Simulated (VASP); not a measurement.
# BaOs2Rh2: results and run times by method

The system is a crystal of composition BaOs2Rh2. A run at the r²SCAN level (5 atoms, 5×5×5 k mesh) took 6.9 min in VASP, with 1 MPI rank on an AMD EPYC (Zen 3).

Cell: 5 atoms, space group I4/mmm, edges of 4.154, 4.154 and 6.700 Å, angles of 71.9°, 71.9° and 90°, 20.78 Å³ per atom. Single points with forces and stress, computed with VASP 6.6.1. Settings: no spin polarisation.

| Method | Basis | k mesh | Gap (eV) | Pressure (GPa) | Largest force (eV/Å) | Wall time | Hardware |
| --- | --- | --- | --- | --- | --- | --- | --- |
| RPBE | PAW (Ba_sv, Os, Rh_pv), 520 eV | 5×5×5 | none | −0.4 | 0.342 | 1.9 min | 1 MPI rank, AMD EPYC (Zen 3) |
| revPBE | PAW (Ba_sv, Os, Rh_pv), 520 eV | 5×5×5 | none | −1.2 | 0.310 | 1.8 min | 1 MPI rank, AMD EPYC (Zen 3) |
| r²SCAN | PAW (Ba_sv, Os, Rh_pv), 520 eV | 5×5×5 | none | −5.8 | 0.175 | 6.9 min | 1 MPI rank, AMD EPYC (Zen 3) |
| r²SCAN | PAW (Ba_sv, Os, Rh_pv), 660 eV | 9×9×9 | none | −5.8 | 0.170 | 12 min | 1 MPI rank, Intel Xeon |

On like hardware and at like settings, r²SCAN (5×5×5 mesh) took about 3.6 times as long as RPBE. No ratio to RPBE is drawn for r²SCAN (9×9×9 mesh), since the runs differ in hardware and settings. The times of r²SCAN (5×5×5 mesh) and r²SCAN (9×9×9 mesh) include a first step with PBE, which took 87 s and 3.5 min.

Each step of the r²SCAN (5×5×5 mesh) run was launched with `mpirun -np 1 vasp_std > vasp.out`.

Times are wall-clock times, each measured once on a shared host, where other jobs can slow it. Results belong to these settings; their convergence is not shown here.
